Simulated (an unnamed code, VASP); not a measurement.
# LaTeCl at 2 levels of theory: results, times and hardware

The system is a crystal of composition LaTeCl. A relaxation of cell and atoms at the r²SCAN+rVV10 level (6 atoms, 6×6×4 k mesh) took 48 min in VASP, with 1 MPI rank on an Intel Xeon.

Starting cell: 6 atoms, space group P6_3/mmc, edges of 5.094, 5.094 and 7.288 Å, angles of 90°, 90° and 120°, 27.30 Å³ per atom. Relaxation of cell and atoms, computed with VASP 6.6.1. Settings: plane waves to 550 eV with PAW (Cl, La, Te); a 6×6×4 k mesh; no spin polarisation. r²SCAN+rVV10 took 48 min with 1 MPI rank on an Intel Xeon. Result: relaxed volume 28.53 Å³/atom, no gap.

The time of r²SCAN+rVV10 includes a first relaxation with PBE, which took 5.4 min.

Starting cell: 6 atoms, space group P6_3/mmc, edges of 4.408, 4.408 and 10.211 Å, angles of 90°, 90° and 120°, 28.64 Å³ per atom. Relaxation of cell and atoms, computed with the unnamed code. Further output: fields on a grid. Settings: plane waves to 420 eV with PAW; a 6×6×2 k mesh; no spin polarisation; PBEsol. Result: relaxed volume 27.30 Å³/atom, no gap.

A busy host probably lengthened the run of PBEsol.

Each step of the r²SCAN+rVV10 run was launched with `mpirun -np 1 vasp_std > vasp.out`.

Times are wall-clock times, each measured once on a host shared with other jobs, which makes it rough. Results belong to these settings; their convergence is not shown here.
